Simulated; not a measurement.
# Timings for LiBH3O3: PBE, CCSD(T) and more

LiBH3O3 (SMILES OB(O)O.[Li+]) has 8 atoms, and is taken here with a charge of +1 and with spin multiplicity 1. A run at the CCSD(T)/def2-TZVPPD level (230 basis functions) took 59 s, on 4 threads of an Arm Neoverse V2. Every run below took under a minute.

Neighbour distances: B–O 1.33 to 1.39 Å, O–H 0.96 Å. No bond of normal length joins Li and BH3O3, which come within 2.73 Å. Single points, run with an electronic-structure code. Settings: def2-TZVPPD (230 functions). Each run used 4 threads of an Arm Neoverse V2.
- PBE-D4: 1.3 s; energy −259.63464 hartree
- r²SCAN-D4: 2.3 s; energy −259.80806 hartree
- B3LYP-D4: 1.6 s; energy −259.95561 hartree
- PBE0-D4: 1.6 s; energy −259.64408 hartree, HOMO–LUMO gap 8.19 eV
- ωB97M-V: 4.8 s; energy −259.85465 hartree
- CCSD(T) (4 frozen orbitals): 59 s; energy −259.47977 hartree, correlation energy −0.88984 hartree

At the same numerical settings on the same kind of machine, r²SCAN-D4 took about 1.8 times as long as PBE-D4, ωB97M-V about 3.7 times and CCSD(T) about 45 times.

The CCSD(T) run was launched with `dft run in.yaml --threads 4 --pin off --events-out ev --progress --plain --max-ram 9574MiB`.

Each time is the wall time of a single run on a shared host, where other jobs can slow it. The program was a development build of December 2026, and later builds may differ in speed. Unless noted, its times include a search for a lower state from other starts. The results hold for the settings shown, and need not be converged.
